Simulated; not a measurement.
# The cost of calculations on PdH2

PdH2 has 3 atoms, and is taken here with a charge of +1 and with spin multiplicity 2. A run at the CCSDT(Q)/def2-TZVPP level (84 basis functions) needed 28 s, on one NVIDIA H100 GPU and 2 threads of an AMD EPYC 7R13 (Zen 3). Every run below took under a minute.

Neighbour distances: Pd–H 1.51 Å. Single points, run with an electronic-structure code. Settings: def2-TZVPP (84 functions); unrestricted; core potential.

| Method | Energy (hartree) | Correlation energy (hartree) | Wall time | Hardware | Notes |
| --- | --- | --- | --- | --- | --- |
| BLYP | −128.70612 | – | 8.5 s | 1 thread, AMD EPYC 7R13 (Zen 3) |  |
| PBE | −128.75115 | – | 11 s | 1 thread, AMD EPYC 7R13 (Zen 3) |  |
| r²SCAN | −128.77846 | – | 7.5 s | 1 thread, AMD EPYC 7R13 (Zen 3) |  |
| HF | −127.85210 | – | 2.4 s | 1 thread, AMD EPYC 7R13 (Zen 3) |  |
| B3LYP | −128.77973 | – | 3.0 s | 1 thread, AMD EPYC 7R13 (Zen 3) |  |
| PBE0 | −128.71983 | – | 2.1 s | 1 thread, AMD EPYC 7R13 (Zen 3) |  |
| ωB97M-V | −128.64364 | – | 11 s | 1 thread, AMD EPYC 7R13 (Zen 3) |  |
| B2PLYP | −128.54852 | – | 9.5 s | 1 thread, AMD EPYC 7R13 (Zen 3) | 4 frozen orbitals |
| RPA@PBE | −128.37086 | −0.54346 | 8.5 s | 1 thread, AMD EPYC 7R13 (Zen 3) | 4 frozen orbitals |
| CCSD(T) | −128.23447 | −0.38236 | 20 s | 1 thread, AMD EPYC 7R13 (Zen 3) | 4 frozen orbitals |
| CCSDT(Q) | −128.23514 | −0.38303 | 28 s | 1 × NVIDIA H100 + 2 threads, AMD EPYC 7R13 (Zen 3) | 4 frozen orbitals |

No ratio to PBE is drawn for the higher levels, because of different hardware or searches for a lower state. CCSDT(Q) lies 0.67 millihartree below CCSD(T). The T1 diagnostic reaches 0.045, so coupled cluster is less dependable here than usual. A busy host probably lengthened the runs of PBE, B3LYP and B2PLYP.

The CCSDT(Q) run was launched with `dft run in.yaml --threads 2 --pin off --events-out ev --progress --plain --max-ram 16896MiB --backend cuda --devices 0, --max-vram 18GiB`.

Each time is the wall time of a single run on a shared host, where other jobs can slow it. Other jobs may have used the GPU too. The program was a development build of December 2026, and later builds may differ in speed. Unless noted, its times include a search for a lower state from other starts. The results hold for the settings shown, and need not be converged.
